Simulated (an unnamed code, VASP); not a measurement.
Timings for Zn4Al12N12O4: HSE06

The system is an interface cell of composition Zn4Al12N12O4. A run at the HSE06 level (32 atoms, 3×4×1 k mesh) finished in 44 s in the unnamed code, on one NVIDIA H100 GPU and 2 threads of an AMD EPYC 7R13 (Zen 3).

Cell: 32 atoms, edges of 4.984, 3.114 and 21.970 Å, angles of 90°. Single point with forces, populations and analysis of states, run with the unnamed code. Settings: plane waves to 420 eV with PAW; a 3×4×1 k mesh; no spin polarisation. HSE06 took 44 s on one NVIDIA H100 GPU and 2 threads of an AMD EPYC 7R13 (Zen 3). Result: gap 3.46 eV, largest force 0.219 eV/Å.

The cell is the same as above. Single point with forces and stress, run with VASP 6.6.1. Settings: plane waves to 520 eV with PAW (Al, N, O, Zn); a 4×6×1 k mesh; no spin polarisation. PBEsol result: gap 2.12 eV, largest force 0.054 eV/Å.

The HSE06 run was launched with:
    dft run in.yaml --threads 2 --pin off --max-ram 20900MiB --runs-dir r --events-out ev --progress --plain --backend cuda --devices 0, --max-vram 18GiB

Each time is the wall time of a single run on a shared host, where other jobs can slow it. Other jobs may have used the GPU too. The unnamed code was a development build of December 2026, and later builds may differ in speed. Gaps lie between the cell's highest filled and lowest empty level on the k mesh. Results belong to these settings; their convergence is not shown here.
